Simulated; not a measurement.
# CH5LiOSi: results and run times by method

CH5LiOSi has 9 atoms, and is taken here as neutral and with spin multiplicity 1. A run at the CCSD(T)/def2-TZVPP level (193 basis functions) needed 56 s, on 2 threads of an Arm Neoverse V2.

Neighbour distances include: Si–O 1.77 Å, Si–C 1.72 Å, Li–Si 2.55 Å, Li–O 1.75 Å. Single points, run with an electronic-structure code. Settings: def2-TZVPP (193 functions). Each one ran with 2 threads of an Arm Neoverse V2.

| Method | Energy (hartree) | Correlation energy (hartree) | HOMO–LUMO gap (eV) | Wall time | Notes |
| --- | --- | --- | --- | --- | --- |
| PBE-D4 | −413.11940 | – | – | 2.5 s |  |
| r²SCAN-D4 | −413.33555 | – | – | 4.9 s |  |
| B3LYP-D4 | −413.47323 | – | – | 2.9 s |  |
| PBE0-D4 | −413.15695 | – | 2.92 | 3.0 s |  |
| ωB97M-V | −413.34784 | – | – | 9.5 s |  |
| CCSD(T) | −412.74724 | −0.65502 | – | 56 s | 7 frozen orbitals |

With matching settings and hardware, r²SCAN-D4 took about 1.9 times as long as PBE-D4, ωB97M-V about 3.8 times and CCSD(T) about 22 times.

The CCSD(T) run was launched with `dft run in.yaml --threads 2 --pin off --events-out ev --progress --plain --max-ram 4352MiB`.

Times are wall-clock times, each measured once on a shared host, where other jobs can slow it. The program was a development build of December 2026, and later builds may differ in speed. Unless noted, its times include a search for a lower state from other starts. The results hold for the settings shown, and need not be converged.
